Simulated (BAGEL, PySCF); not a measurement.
# How long does CCSD(T) take for CHN3O?

CHN3O (SMILES c1nnon1) has 6 atoms, and is taken here as neutral and with spin multiplicity 1. A run at the CCSD(T)/3-21G level (47 basis functions) took 36 s in PySCF, on 1 thread of an Arm Neoverse V2.

Neighbour distances: N–O 1.33 to 1.35 Å, N–N 1.25 Å, C–N 1.30 to 1.36 Å, C–H 1.07 Å. Single points, computed with BAGEL 1.2.2. Settings: def2-SVPD (111 functions); density fitting with qzvpp-jkfit. Each run used 1 thread of an Intel Xeon at 2.5 GHz (Skylake/Cascade Lake).

| Method | Energy (hartree) | HOMO–LUMO gap (eV) | Dipole (D) | Wall time |
| --- | --- | --- | --- | --- |
| HF | −276.31675 | 14.47 | 2.21 | 8.2 s |
| B3LYP | −277.87585 | 6.88 | 2.05 | 41 s |
| PBE0 | −277.57828 | 7.45 | 2.03 | 39 s |

No ratio to HF is drawn for B3LYP or PBE0, because of possibly different loads on the hosts. A busy host probably lengthened the runs of HF, B3LYP and PBE0.

Another geometry was used too. Neighbour distances: N–O 1.42 to 1.45 Å, N–N 1.24 Å, C–N 1.27 to 1.42 Å, C–H 1.06 Å. Single point, computed with PySCF 2.14.0. Settings: 3-21G (47 functions); unrestricted; sfX2C. CCSD(T) took 36 s on 1 thread of an Arm Neoverse V2. Result: energy −275.67532 hartree, correlation energy −0.60046 hartree.

⟨S²⟩ of the unrestricted determinant reaches 0.36, against 0.00 for a pure spin state.

The CCSD(T)/3-21G run was launched with `OMP_NUM_THREADS=1 python run.py`.

Times are wall-clock times, each measured once on a host shared with other jobs, which makes it rough. Results belong to these settings; their convergence is not shown here.
